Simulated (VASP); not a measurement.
# The cost of calculations on ScZrCl2

The system is a crystal of composition ScZrCl2. A run at the r²SCAN level (4 atoms, 5×5×4 k mesh) finished in 8.4 min in VASP, with 1 MPI rank on an Intel Xeon 6975P-C (Granite Rapids). Every run below took under ten minutes.

Cell: 4 atoms, space group P6/mmm, edges of 4.770, 4.770 and 6.075 Å, angles of 90°, 90° and 120°, 29.93 Å³ per atom. Single points with forces and stress, computed with VASP 6.6.1.
- PBE (plane waves to 500 eV with PAW (Cl, Sc_sv, Zr_sv); 12×12×8 mesh; spin-polarised; also populations): 8.8 min with 1 MPI rank on an AMD EPYC (Zen 5); no gap, pressure 0.0 GPa, net moment 3.24 μB
- r²SCAN (plane waves to 520 eV with PAW (Cl, Sc_sv, Zr_sv); 5×5×4 mesh; no spin polarisation; also bands on a path): 8.4 min with 1 MPI rank on an Intel Xeon 6975P-C (Granite Rapids); no gap, pressure −0.8 GPa

No ratio is drawn from the two times, since the runs differ in hardware and settings.

The r²SCAN run was launched with `mpirun -np 1 vasp_std > vasp.out`.

Each time is the wall time of a single run on a host shared with other jobs, which makes it rough. The results hold for the settings shown, and need not be converged.
